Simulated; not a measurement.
# How long does CCSD(T) take for SiN2H5Cl?

SiN2H5Cl (SMILES NN[SiH2]Cl) has 9 atoms, and is taken here as neutral and with spin multiplicity 1. A run at the CCSD(T)/def2-SVP level (89 basis functions) finished in 6.3 s, on 1 thread of an Arm Neoverse V1. Every run below took under ten seconds.

Neighbour distances include: Si–Cl 2.09 Å, Si–N 1.72 Å, N–N 1.40 Å, Si–H 1.49 Å. Single points, run with an electronic-structure code. Each run used 1 thread of an Arm Neoverse V1.
- MP2 (def2-TZVPP, 216 functions; 12 frozen orbitals): 6.6 s; energy −861.09016 hartree, correlation energy −0.73806 hartree
- CCSD(T) (def2-SVP, 89 functions; 12 frozen orbitals): 6.3 s; energy −860.58476 hartree, correlation energy −0.63162 hartree

No ratio is drawn from the two times, since the runs differ in settings.

Another geometry was used too. Neighbour distances include: Si–Cl 2.03 Å, Si–N 1.72 Å, N–N 1.42 Å, Si–H 1.45 to 1.46 Å. Single point, computed with an electronic-structure code. Settings: def2-SVP (89 functions); no search from other starts. r²SCAN-D4 took 2.8 s on 1 thread of an Arm Neoverse V1. Result: energy −861.79310 hartree.

The CCSD(T)/def2-SVP run was launched with `dft run input.yaml --threads 1 --pin off --max-ram 2610MiB --events-out events.jsonl --progress --plain --runs-dir runs`.

Each time is the wall time of a single run on a host shared with other jobs, which makes it rough. The times of the program are those of a development build of December 2026. Unless noted, its times include a search for a lower state from other starts. Results belong to these settings; their convergence is not shown here.
